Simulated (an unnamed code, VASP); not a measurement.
# PtHg2Sb2: results and run times by method

The system is a crystal of composition PtHg2Sb2. A relaxation of cell and atoms at the r²SCAN+rVV10 level (10 atoms, 4×4×4 k mesh) took 2.3 min in the unnamed code, on 4 threads of an Arm Neoverse V1.

Starting cell: 10 atoms, space group Cmcm, edges of 7.169, 7.169 and 5.659 Å, angles of 90°, 90° and 123.9°, 24.14 Å³ per atom. Relaxation of cell and atoms, computed with the unnamed code. Settings: plane waves to 500 eV with PAW; a 4×4×4 k mesh; no spin polarisation. r²SCAN+rVV10 took 2.3 min on 4 threads of an Arm Neoverse V1. Result: relaxed volume 24.57 Å³/atom, no gap.

The cell is the same as at the start above. Single point with forces, stress and fields on a grid, run with VASP 6.6.1. Settings: plane waves to 500 eV with PAW (Hg, Pt, Sb); a 4×4×4 k mesh; no spin polarisation; PBEsol with 1 MPI rank on an AMD EPYC (Zen 5). Result: no gap, pressure 0.1 GPa, largest force 0.040 eV/Å.

The r²SCAN+rVV10 run was launched with `dft run input.yaml --threads 4 --pin off --max-ram 4608MiB --backend cpu --events-out ev --progress --plain --runs-dir out`.

Times are wall-clock times, each measured once on a shared host, where other jobs can slow it. The times of the unnamed code are those of a development build of December 2026. The results hold for the settings shown, and need not be converged.
